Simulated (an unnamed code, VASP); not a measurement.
# How long does HSE06 take for Sr33O31?

The system is a supercell of composition Sr33O31 with a charge of −2 per cell. A run at the HSE06 level (64 atoms, 1×1×1 shifted k mesh) took 26 s in the unnamed code, on one NVIDIA GB300 GPU and 8 threads of an Arm Neoverse V2.

Cell: 64 atoms, edges of 10.245 Å, angles of 90°, 16.80 Å³ per atom. Single point with forces, populations and analysis of states, computed with the unnamed code. Settings: plane waves to 420 eV with PAW; a 1×1×1 shifted k mesh; no spin polarisation; symmetry off. HSE06 took 26 s on one NVIDIA GB300 GPU and 8 threads of an Arm Neoverse V2. Result: gap 1.50 eV, largest force 0.294 eV/Å.

The cell is the same as above. Single point with forces and stress, run with VASP 6.6.1. Settings: plane waves to 520 eV with PAW (O, Sr_sv); a 1×1×1 shifted k mesh; no spin polarisation; symmetry off; PBEsol with 1 MPI rank on an Intel Xeon Platinum 8259CL (Cascade Lake). Result: largest force 0.041 eV/Å.

The HSE06 run was launched with `dft run in.yaml --threads 8 --pin off --max-ram 118750MiB --runs-dir r --events-out ev --progress --plain --backend cuda --devices 0,`.

Each time is the wall time of a single run on a shared host, where other jobs can slow it. Other jobs may have used the GPU too. The times of the unnamed code are those of a development build of December 2026. Gaps lie between the cell's highest filled and lowest empty level on the k mesh. The results hold for the settings shown, and need not be converged.
